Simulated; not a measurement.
# CH2ClF2Si: results and run times by method

CH2ClF2Si (SMILES F[SiH](F)[CH]Cl) has 7 atoms, and is taken here as neutral and with spin multiplicity 2. A run at the MP2/def2-TZVPP level (205 basis functions) needed 3.9 s, on 2 threads of an Intel Xeon 6975P-C (Granite Rapids). Every run below took under a minute.

Neighbour distances include: C–Cl 1.72 Å, Si–F 1.61 to 1.62 Å, Si–C 1.84 Å, Si–H 1.48 Å. Single points, computed with an electronic-structure code. Settings: unrestricted. Each run used 2 threads of an Intel Xeon 6975P-C (Granite Rapids).
- PBE0 (def2-TZVPD, 224 functions; also forces): 6.0 s; energy −988.39368 hartree, dipole 1.56 D
- MP2 (def2-TZVPP, 205 functions; 13 frozen orbitals): 3.9 s; energy −987.51804 hartree, correlation energy −0.93967 hartree
- CCSD(T) (def2-SVP, 88 functions; 13 frozen orbitals): 13 s; energy −986.75825 hartree, correlation energy −0.75745 hartree

No ratio to PBE0/def2-TZVPD is drawn for MP2/def2-TZVPP or CCSD(T)/def2-SVP, since the runs differ in settings.

Another geometry was used too. Neighbour distances include: C–Cl 1.69 Å, Si–F 1.60 Å, Si–C 1.85 Å, Si–H 1.44 Å. Single point, computed with an electronic-structure code. Settings: def2-SVP (88 functions); unrestricted; no search from other starts. r²SCAN-D4 took 1.6 s on 2 threads of an Intel Xeon 6975P-C (Granite Rapids). Result: energy −988.17253 hartree.

The MP2/def2-TZVPP run was launched with `dft run input.yaml --threads 2 --pin off --max-ram 4350MiB --events-out events.jsonl --progress --plain --runs-dir runs`.

Times are wall-clock times, each measured once on a shared host, where other jobs can slow it. The program was a development build of December 2026, and later builds may differ in speed. Unless noted, its times include a search for a lower state from other starts. Results belong to these settings; their convergence is not shown here.
